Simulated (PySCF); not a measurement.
# What PBE0 and B3LYP cost for C8H13FO

C8H13FO (SMILES COC1=CCCC(CF)C1) has 23 atoms, and is taken here as neutral and with spin multiplicity 1. An NMR calculation at the B3LYP/6-31G* level (166 basis functions) finished in 31 s in PySCF, on 1 thread of an Arm Neoverse V1. Every run below took under a minute.

Neighbour distances: C–F 1.37 Å, C–O 1.37 to 1.40 Å, C–C 1.33 to 1.53 Å, C–H 1.08 to 1.10 Å. NMR calculations, computed with PySCF 2.14.0 (with in-house routines). Settings: 6-31G* (166 functions); density fitting. Hardware for each run: 1 thread of an Arm Neoverse V1.

| Method | Mean C shielding (ppm) | Mean H shielding (ppm) | HOMO–LUMO gap (eV) | Wall time | Notes |
| --- | --- | --- | --- | --- | --- |
| B3LYP | 129.7 | 29.58 | 7.09 | 31 s |  |
| PBE0 | 134.4 | 29.49 | 7.55 | 33 s | also field gradients |

No cost ratio is given, since the runs differ in settings.

Times are wall-clock times, each measured once on a host shared with other jobs, which makes it rough. Results belong to these settings; their convergence is not shown here.
